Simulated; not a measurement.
# How long does CCSD(T) take for Ge3O3?

Ge3O3 has 6 atoms, and is taken here as neutral and with spin multiplicity 1. A run at the CCSD(T)/def2-SVP level (138 basis functions) took 32 s, on 4 threads of an Arm Neoverse V1, building on an earlier run. Every run below took under a minute.

Neighbour distances: Ge–Ge 2.69 to 2.91 Å, Ge–O 1.63 to 1.83 Å. Single points, run with an electronic-structure code. Settings: no search from other starts; started from an earlier run. Each run used 4 threads of an Arm Neoverse V1.

| Method | Basis | Energy (hartree) | Correlation energy (hartree) | HOMO–LUMO gap (eV) | Dipole (D) | Wall time | Notes |
| --- | --- | --- | --- | --- | --- | --- | --- |
| PBE-D4 | def2-TZVP (237 functions) | −6455.73179 | – | 2.21 | 3.19 | 3.7 s | also forces |
| revPBE-D4 | def2-TZVP (237 functions) | −6456.35434 | – | 2.22 | – | 2.9 s |  |
| r²SCAN-D4 | def2-TZVP (237 functions) | −6456.74076 | – | 2.44 | – | 7.0 s |  |
| PBE0-D4 | def2-TZVP (237 functions) | −6455.84885 | – | 3.89 | – | 8.0 s |  |
| B2PLYP | def2-TZVP (237 functions) | −6455.64903 | – | – | – | 10 s | 30 frozen orbitals |
| CCSD(T) | def2-SVP (138 functions) | −6450.98165 | −1.23170 | – | – | 32 s | 30 frozen orbitals |

No ratio to PBE-D4/def2-TZVP is drawn for the higher levels, since the runs differ in settings.

The CCSD(T)/def2-SVP run was launched with `dft run in.yaml --threads 4 --pin off --events-out ev --progress --plain --max-ram 4787MiB`.

Each time is the wall time of a single run on a host shared with other jobs, which makes it rough. The program was a development build of December 2026, and later builds may differ in speed. The results hold for the settings shown, and need not be converged.
